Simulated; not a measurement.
What r²SCAN and CCSD(T) cost for C5H6FN

C5H6FN (SMILES Cc1ccc(F)[nH]1) has 13 atoms, and is taken here as neutral and with spin multiplicity 1. A run at the CCSD(T)/def2-SVP level (128 basis functions) finished in 53 s, on 2 threads of an Intel Xeon at 2.5 GHz (Skylake/Cascade Lake). Every run below took under a minute.

Neighbour distances include: C–F 1.33 Å, C–N 1.37 to 1.39 Å, C–C 1.37 to 1.49 Å, N–H 1.01 Å. Single points, computed with an electronic-structure code. Hardware for each run: 2 threads of an Intel Xeon at 2.5 GHz (Skylake/Cascade Lake).

Method   Basis                       Energy (hartree)  Correlation energy (hartree)  Wall time  Notes
MP2      def2-TZVPP (301 functions)  −348.09027        −1.25770                      23 s       7 frozen orbitals
CCSD(T)  def2-SVP (128 functions)    −347.52727        −1.09060                      53 s       7 frozen orbitals

No ratio is drawn from the two times, since the runs differ in settings.

Another geometry was used too. Neighbour distances include: C–F 1.34 Å, C–N 1.36 to 1.37 Å, C–C 1.36 to 1.49 Å, N–H 1.01 Å. Single point, run with an electronic-structure code. Settings: def2-SVP (128 functions); no search from other starts. r²SCAN-D4 took 5.4 s on 2 threads of an Intel Xeon at 2.5 GHz (Skylake/Cascade Lake). Result: energy −348.27762 hartree, HOMO–LUMO gap 5.42 eV.

The CCSD(T)/def2-SVP run was launched with:
    dft run input.yaml --threads 2 --pin off --max-ram 5220MiB --events-out events.jsonl --progress --plain --runs-dir runs

Each time is the wall time of a single run on a host shared with other jobs, which makes it rough. The program was a development build of December 2026, and later builds may differ in speed. Unless noted, its times include a search for a lower state from other starts. The results hold for the settings shown, and need not be converged.
